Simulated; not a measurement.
# How long does CCSD(T) take for CH4BMgSi?

CH4BMgSi has 8 atoms, and is taken here with a charge of +1 and with spin multiplicity 1. A run at the CCSD(T)/def2-TZVPP level (192 basis functions) needed 48 s, on 2 threads of an Intel Xeon Platinum 8259CL (Cascade Lake). Every run below took under a minute.

Neighbour distances include: Mg–Si 2.59 Å, Si–C 1.99 Å, B–Si 1.93 Å, B–C 1.49 Å. Single points, computed with an electronic-structure code. Settings: def2-TZVPP (192 functions). Each one ran with 2 threads of an Intel Xeon Platinum 8259CL (Cascade Lake).
- PBE-D4: 2.5 s; energy −554.27286 hartree
- r²SCAN-D4: 4.6 s; energy −554.53655 hartree
- B3LYP-D4: 3.8 s; energy −554.68980 hartree
- PBE0-D4: 3.5 s; energy −554.32494 hartree, HOMO–LUMO gap 3.28 eV
- ωB97M-V: 11 s; energy −554.55951 hartree
- CCSD(T) (8 frozen orbitals): 48 s; energy −553.76139 hartree, correlation energy −0.63181 hartree

At the same numerical settings on the same kind of machine, r²SCAN-D4 took about 1.9 times as long as PBE-D4, ωB97M-V about 4.3 times and CCSD(T) about 19 times.

The CCSD(T) run was launched with `dft run in.yaml --threads 2 --pin off --events-out ev --progress --plain --max-ram 4352MiB`.

Each time is the wall time of a single run on a shared host, where other jobs can slow it. The times of the program are those of a development build of December 2026. Unless noted, its times include a search for a lower state from other starts. Results belong to these settings; their convergence is not shown here.
